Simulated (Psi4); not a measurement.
# C5H6 at 10 levels of theory: results, times and hardware

C5H6 has 11 atoms, and is taken here with a charge of +1 and with spin multiplicity 2. A run at the CCSD/6-31G* level (82 basis functions) took 37 s in Psi4, on 1 thread of an Intel Xeon 6975P-C (Granite Rapids). Every run below took under five minutes.

Neighbour distances: C–C 1.34 to 1.51 Å, C–H 1.08 to 1.09 Å. Single points, run with Psi4 1.11. Settings: 6-31G* (82 functions); unrestricted.

| Method | Energy (hartree) | Correlation energy (hartree) | Wall time | Hardware | Notes |
| --- | --- | --- | --- | --- | --- |
| PBE | −193.45671 | – | 44 s | 1 thread, Intel Xeon Platinum 8488C (Sapphire Rapids) | also forces |
| r²SCAN | −193.59197 | – | 65 s | 1 thread, AMD EPYC 9R45 (Zen 5) |  |
| HF | −192.43555 | – | 4.5 s | 1 thread, Intel Xeon 6975P-C (Granite Rapids) | also forces |
| B3LYP | −193.71395 | – | 31 s | 1 thread, Intel Xeon 6975P-C (Granite Rapids) | also forces |
| PBE0 | −193.48262 | – | 31 s | 1 thread, AMD EPYC 9R45 (Zen 5) | also forces |
| ωB97M-V | −193.62268 | – | 3.8 min | 1 thread, Intel Xeon 6975P-C (Granite Rapids) |  |
| B2PLYP | −193.48126 | – | 41 s | 1 thread, Intel Xeon Platinum 8488C (Sapphire Rapids) | 5 frozen orbitals; density fitting for correlation |
| MP2 | −193.03541 | −0.59986 | 4.2 s | 1 thread, Intel Xeon 6975P-C (Granite Rapids) | 5 frozen orbitals |
| MP3 | −193.07040 | −0.63485 | 11 s | 1 thread, Intel Xeon Platinum 8488C (Sapphire Rapids) | 5 frozen orbitals |
| CCSD | −193.08075 | −0.64520 | 37 s | 1 thread, Intel Xeon 6975P-C (Granite Rapids) | 5 frozen orbitals |

At the same numerical settings on the same kind of machine, CCSD took about 8.8 times as long as MP2. No ratio to MP2 is drawn for MP3, since the runs differ in hardware. MP2 gives 93 % of the correlation energy of CCSD.

The CCSD run was launched with `psi4 c5h6.inp c5h6.out -n 1`.

Each time is the wall time of a single run on a shared host, where other jobs can slow it. The results hold for the settings shown, and need not be converged.
